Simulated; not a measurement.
# What HF and r²SCAN cost for C4H7F3OS

C4H7F3OS (SMILES COC(C)SC(F)(F)F) has 16 atoms, and is taken here as neutral and with spin multiplicity 1. A run at the r²SCAN-D4/def2-SVP level (165 basis functions) took 2.4 s, on 4 threads of an Arm Neoverse V2. Every run below took under ten seconds.

Neighbour distances include: C–S 1.82 to 1.89 Å, C–F 1.33 to 1.34 Å, C–O 1.37 to 1.41 Å, C–C 1.51 Å. Single points, run with an electronic-structure code. Each one ran with 4 threads of an Arm Neoverse V2.
- r²SCAN-D4 (def2-SVP, 165 functions; no search from other starts): 2.4 s; energy −928.76630 hartree
- HF (STO-3G, 56 functions): 0.24 s; energy −914.84652 hartree

No cost ratio is given, since the runs differ in settings.

The r²SCAN-D4/def2-SVP run was launched with `dft run input.yaml --threads 4 --pin off --max-ram 7830MiB --events-out events.jsonl --progress --plain --runs-dir runs`.

Times are wall-clock times, each measured once on a host shared with other jobs, which makes it rough. The times of the program are those of a development build of December 2026. Unless noted, its times include a search for a lower state from other starts. Results belong to these settings; their convergence is not shown here.
